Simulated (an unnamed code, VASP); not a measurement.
# Timings for Mo5: r²SCAN

The system is a slab of composition Mo5. A run at the r²SCAN level (5 atoms, 13×13×1 k mesh) took 25 min in VASP, with 1 MPI rank on an AMD EPYC (Zen 5).

Starting cell: 5 atoms, edges of 3.115, 3.115 and 18.230 Å, angles of 90°. Relaxation of the atoms, run with the unnamed code. Settings: plane waves to 420 eV with PAW; a 16×16×1 k mesh; no spin polarisation; LDA. Result: no gap.

Another structure of this composition: 5 atoms, edges of 2.729, 2.729 and 24.912 Å, angles of 90°, 90° and 109.5°. Single point with forces and stress, run with VASP 6.6.1. Settings: plane waves to 440 eV with PAW (Mo_sv); a 13×13×1 k mesh; no spin polarisation. r²SCAN took 25 min with 1 MPI rank on an AMD EPYC (Zen 5). Result: no gap, largest force 0.064 eV/Å.

The time of r²SCAN includes a first step with PBE, which took 6.1 min.

Each step of the r²SCAN run was launched with `mpirun -np 1 vasp_std > vasp.out`.

Each time is the wall time of a single run on a shared host, where other jobs can slow it. The unnamed code was a development build of December 2026. Results belong to these settings; their convergence is not shown here.
